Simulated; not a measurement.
C7H3N at 2 levels of theory: results, times and hardware

C7H3N (SMILES C=C1C=C1C#CC#N) has 11 atoms, and is taken here as neutral and with spin multiplicity 1. A run at the r²SCAN-D4/def2-SVP level (127 basis functions) finished in 3.3 s, on 2 threads of an Arm Neoverse V1. Every run below took under ten seconds.

Neighbour distances: C–N 1.15 Å, C–C 1.22 to 1.48 Å, C–H 1.06 to 1.08 Å. Single points, computed with an electronic-structure code. Each run used 2 threads of an Arm Neoverse V1.

Method     Basis                     Energy (hartree)  Wall time  Notes
r²SCAN-D4  def2-SVP (127 functions)  −322.66910        3.3 s      no search from other starts
HF         STO-3G (43 functions)     −317.04052        0.24 s

No ratio is drawn from the two times, since the runs differ in settings.

The r²SCAN-D4/def2-SVP run was launched with:
    dft run input.yaml --threads 2 --pin off --max-ram 4350MiB --events-out events.jsonl --progress --plain --runs-dir runs

Each time is the wall time of a single run on a shared host, where other jobs can slow it. The times of the program are those of a development build of December 2026. Unless noted, its times include a search for a lower state from other starts. The results hold for the settings shown, and need not be converged.
